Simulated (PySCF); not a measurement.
# C3H7Cl3OSi2: results and run times by method

C3H7Cl3OSi2 (SMILES C[Si]1(C(Cl)(Cl)Cl)OC[SiH2]1) has 16 atoms, and is taken here as neutral and with spin multiplicity 1. A run at the PBE0/def2-SVP level (181 basis functions) needed 11 s in PySCF, on 1 thread of an Intel Xeon Platinum 8581C (Emerald Rapids).

Neighbour distances include: Si–Si 2.33 Å, C–Cl 1.77 to 1.78 Å, Si–O 1.65 Å, Si–C 1.90 to 1.96 Å. NMR calculation with field gradients and fields on a grid, computed with PySCF 2.14.0 (with in-house routines). Settings: pcSseg-1 (223 functions); density fitting; continuum solvent, acetonitrile. ωB97X-D took 65 s on 1 thread of an Intel Xeon Platinum 8581C (Emerald Rapids). Result: mean C shielding 128.4 ppm, mean H shielding 28.71 ppm, HOMO–LUMO gap 10.68 eV.

The geometry is the same as above. Single point, computed with PySCF 2.14.0 (with in-house routines). Settings: def2-SVP (181 functions); density fitting; continuum solvent, acetonitrile. PBE0 took 11 s on 1 thread of an Intel Xeon Platinum 8581C (Emerald Rapids). Result: energy −2151.67760 hartree, HOMO–LUMO gap 7.43 eV, dipole 3.28 D.

Times are wall-clock times, each measured once on a host shared with other jobs, which makes it rough. The results hold for the settings shown, and need not be converged.
